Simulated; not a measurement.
The cost of calculations on MgAlH2F

MgAlH2F has 5 atoms, and is taken here as neutral and with spin multiplicity 1. A run at the CCSD(T)/def2-TZVPP level (133 basis functions) needed 15 s, on 2 threads of an Arm Neoverse V2.

Neighbour distances include: Mg–Al 2.60 Å, Al–F 1.81 Å, Mg–F 2.02 Å, Al–H 1.61 Å. Single points, computed with an electronic-structure code. Settings: def2-TZVPP (133 functions). Each one ran with 2 threads of an Arm Neoverse V2.

Method     Energy (hartree)  Correlation energy (hartree)  HOMO–LUMO gap (eV)  Wall time  Notes
PBE-D4     −543.28332        –                             –                   1.2 s
r²SCAN-D4  −543.54383        –                             –                   3.0 s
B3LYP-D4   −543.69560        –                             –                   1.7 s
PBE0-D4    −543.32334        –                             4.03                1.5 s
ωB97M-V    −543.58376        –                             –                   6.5 s
CCSD(T)    −542.79496        −0.57515                      –                   15 s       7 frozen orbitals

With matching settings and hardware, r²SCAN-D4 took about 2.4 times as long as PBE-D4, ωB97M-V about 5.2 times and CCSD(T) about 12 times.

The CCSD(T) run was launched with:
    dft run in.yaml --threads 2 --pin off --events-out ev --progress --plain --max-ram 4352MiB

Each time is the wall time of a single run on a shared host, where other jobs can slow it. The program was a development build of December 2026, and later builds may differ in speed. Unless noted, its times include a search for a lower state from other starts. The results hold for the settings shown, and need not be converged.
